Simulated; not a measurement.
# The cost of calculations on CuAl15N15

The system is a supercell of composition CuAl15N15. A run at the HSE06 level (31 atoms, 1×1×1 shifted k mesh) took 26 s, on one NVIDIA H100 GPU and 2 threads of an AMD EPYC 7R13 (Zen 3), building on an earlier run.

Cell: 31 atoms, edges of 6.260, 6.260 and 10.036 Å, angles of 90°, 90° and 120°, 10.99 Å³ per atom. Single points with forces, computed with an electronic-structure code. Settings: a 1×1×1 shifted k mesh; spin-polarised; total moment held. Each one ran with one NVIDIA H100 GPU and 2 threads of an AMD EPYC 7R13 (Zen 3).
- LDA (plane waves to 420 eV with PAW): 7.1 s; gap 0.34 eV, largest force 0.394 eV/Å, net moment 1.00 μB
- PBE (plane waves to 550 eV with PAW): 5.9 s; gap 0.44 eV, largest force 0.022 eV/Å, net moment 1.00 μB
- r²SCAN (plane waves to 500 eV with PAW): 7.2 s; gap 0.64 eV, largest force 0.244 eV/Å, net moment 1.00 μB
- HSE06 (plane waves to 420 eV with PAW; started from an earlier run; also populations, field gradients and analysis of states): 26 s; gap 1.59 eV, largest force 0.406 eV/Å, net moment 1.00 μB

No ratio to PBE is drawn for r²SCAN or HSE06, since the runs differ in settings. The gap is 1.25 eV wider with HSE06 than with LDA. At one k point in this cell, the results of HSE06 may be off.

Each time is the wall time of a single run on a host shared with other jobs, which makes it rough. Other jobs may have used the GPU too. The program was a development build of December 2026, and later builds may differ in speed. With spin, its times can include a search for a lower state. Gaps lie between the cell's highest filled and lowest empty level on the k mesh. The 1×1×1 mesh is coarse, and a denser one would cost more. The results hold for the settings shown, and need not be converged.
